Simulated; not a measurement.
# What HF and r²SCAN cost for SnGeH4O

SnGeH4O has 7 atoms, and is taken here as neutral and with spin multiplicity 1. A run at the r²SCAN-D4/def2-SVP level (92 basis functions) took 1.7 s, on 2 threads of an Intel Xeon Platinum 8259CL (Cascade Lake). Every run below took under ten seconds.

Neighbour distances: Ge–O 1.70 Å, Sn–H 1.82 Å, Ge–H 1.83 Å, O–H 0.96 Å. No bond of normal length joins GeH2O and SnH2, which come within 2.24 Å. Single points, run with an electronic-structure code. Hardware for each run: 2 threads of an Intel Xeon Platinum 8259CL (Cascade Lake).

| Method | Basis | Energy (hartree) | HOMO–LUMO gap (eV) | Wall time | Notes |
| --- | --- | --- | --- | --- | --- |
| r²SCAN-D4 | def2-SVP (92 functions) | −2368.59950 | 2.00 | 1.7 s | no search from other starts; core potential |
| HF | STO-3G (54 functions) | −8091.07702 | – | 0.67 s |  |

No ratio is drawn from the two times, since the runs differ in settings.

The r²SCAN-D4/def2-SVP run was launched with `dft run input.yaml --threads 2 --pin off --max-ram 4350MiB --events-out events.jsonl --progress --plain --runs-dir runs`.

Times are wall-clock times, each measured once on a host shared with other jobs, which makes it rough. The times of the program are those of a development build of December 2026. Unless noted, its times include a search for a lower state from other starts. The results hold for the settings shown, and need not be converged.
